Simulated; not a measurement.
# C6H6SSe: results and run times by method

C6H6SSe (SMILES Sc1ccc([SeH])cc1) has 14 atoms, and is taken here as neutral and with spin multiplicity 3, which need not be its ground state. A run at the PBE0/def2-SVPD level (236 basis functions) needed 48 s, on 4 threads of an Arm Neoverse V2. Every run below took under a minute.

Neighbour distances include: C–Se 1.91 Å, C–S 1.77 Å, C–C 1.39 to 1.41 Å, Se–H 1.47 Å. Single point, computed with an electronic-structure code. Settings: def2-SVPD (236 functions); unrestricted. PBE0 took 48 s on 4 threads of an Arm Neoverse V2. Result: energy −3030.59465 hartree.

Another geometry was used too. Neighbour distances include: C–Se 1.92 Å, C–S 1.77 Å, C–C 1.38 to 1.39 Å, Se–H 1.45 Å. Single point, computed with an electronic-structure code. Settings: def2-SVP (164 functions); unrestricted; no search from other starts. r²SCAN-D4 took 6.0 s on 4 threads of an Arm Neoverse V2. Result: energy −3031.10893 hartree.

The PBE0/def2-SVPD run was launched with `dft run input.yaml --threads 4 --pin off --max-ram 7830MiB --events-out events.jsonl --progress --plain --runs-dir runs`.

Each time is the wall time of a single run on a host shared with other jobs, which makes it rough. The times of the program are those of a development build of December 2026. Unless noted, its times include a search for a lower state from other starts. Results belong to these settings; their convergence is not shown here.
